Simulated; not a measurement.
# Timings for C10H8F2Mn: PBE, PBE0 and more

C10H8F2Mn has 21 atoms, and is taken here with a charge of +1 and with spin multiplicity 5, which need not be its ground state. A run at the PBE0-D4/def2-TZVP level (465 basis functions) needed 2.4 min, on 8 threads of an Arm Neoverse N1. Every run below took under five minutes.

Neighbour distances: Mn–C 2.27 to 2.51 Å, C–F 1.34 Å, C–C 1.41 to 1.43 Å, C–H 1.09 Å. Single points, run with an electronic-structure code. Settings: def2-TZVP (465 functions); unrestricted; no search from other starts. Hardware for each run: 8 threads of an Arm Neoverse N1.
- PBE-D4 (started from an earlier run): 33 s; energy −1735.65629 hartree
- r²SCAN-D4 (started from an earlier run): 2.0 min; energy −1736.23485 hartree
- PBE0-D4: 2.4 min; energy −1735.69250 hartree

No ratio to PBE-D4 is drawn for r²SCAN-D4 or PBE0-D4, because of different settings or a start from an earlier run. ⟨S²⟩ of the unrestricted determinant reaches 6.42, against 6.00 for a pure spin state.

The PBE0-D4 run was launched with `dft run in.yaml --threads 8 --pin off --events-out ev --progress --plain --max-ram 19148MiB`.

Each time is the wall time of a single run on a host shared with other jobs, which makes it rough. The times of the program are those of a development build of December 2026. Results belong to these settings; their convergence is not shown here.
